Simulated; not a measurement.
# How long does PBE0 take for C6H18MoN3O?

C6H18MoN3O has 29 atoms, and is taken here with a charge of +1 and with spin multiplicity 1. A run at the PBE0-D4/def2-TZVP level (458 basis functions) needed 3.5 s, on one NVIDIA H100 GPU and 2 threads of an AMD EPYC 7R13 (Zen 3).

Neighbour distances: Mo–O 1.71 Å, Mo–N 1.96 Å, C–N 1.45 Å, C–H 1.10 to 1.11 Å. Single points, run with an electronic-structure code. Settings: def2-TZVP (458 functions); no search from other starts; density fitting; core potential. Hardware for each run: one NVIDIA H100 GPU and 2 threads of an AMD EPYC 7R13 (Zen 3).
- PBE-D4 (started from an earlier run): 3.0 s; energy −546.66759 hartree, HOMO–LUMO gap 1.26 eV
- LC-ωPBE (started from an earlier run): 4.1 s; energy −546.87098 hartree, HOMO–LUMO gap 7.78 eV
- PBE0-D4: 3.5 s; energy −546.62572 hartree, HOMO–LUMO gap 3.11 eV

No ratio to PBE-D4 is drawn for LC-ωPBE or PBE0-D4, because of different settings or a start from an earlier run.

The starting geometry is the same as above. Geometry optimisation, computed with an electronic-structure code. Settings: def2-SVP (261 functions); no search from other starts; core potential. r²SCAN-D4 took 44 s on one NVIDIA H100 GPU and 2 threads of an AMD EPYC 7R13 (Zen 3). Result: energy −546.44122 hartree, HOMO–LUMO gap 2.24 eV.

The PBE0-D4/def2-TZVP run was launched with `dft run in.yaml --threads 2 --pin off --events-out ev --progress --plain --max-ram 32768MiB --backend cuda --devices 0, --max-vram 18GiB`.

Each time is the wall time of a single run on a host shared with other jobs, which makes it rough. Other jobs may have used the GPU too. The times of the program are those of a development build of December 2026. Results belong to these settings; their convergence is not shown here.
